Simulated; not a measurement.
C4H8CuFS at 2 levels of theory: results, times and hardware

C4H8CuFS has 15 atoms, and is taken here with a charge of +1 and with spin multiplicity 2. A run at the PBE0-D4/def2-TZVP level (285 basis functions) finished in 1.9 min, on 4 threads of an Arm Neoverse V1. Every run below took under five minutes.

Neighbour distances include: Cu–S 2.15 Å, Cu–F 1.75 Å, C–S 1.86 to 1.88 Å, C–C 1.52 to 1.53 Å. Single points, computed with an electronic-structure code. Settings: def2-TZVP (285 functions); unrestricted; no search from other starts. Hardware for each run: 4 threads of an Arm Neoverse V1.

Method   Energy (hartree)  Wall time  Notes
PBE-D4   −2294.95598       13 s       started from an earlier run
PBE0-D4  −2294.99877       1.9 min

No ratio is drawn from the two times, since the runs differ in settings.

The PBE0-D4 run was launched with:
    dft run in.yaml --threads 4 --pin off --events-out ev --progress --plain --max-ram 4787MiB

Each time is the wall time of a single run on a host shared with other jobs, which makes it rough. The times of the program are those of a development build of December 2026. Results belong to these settings; their convergence is not shown here.
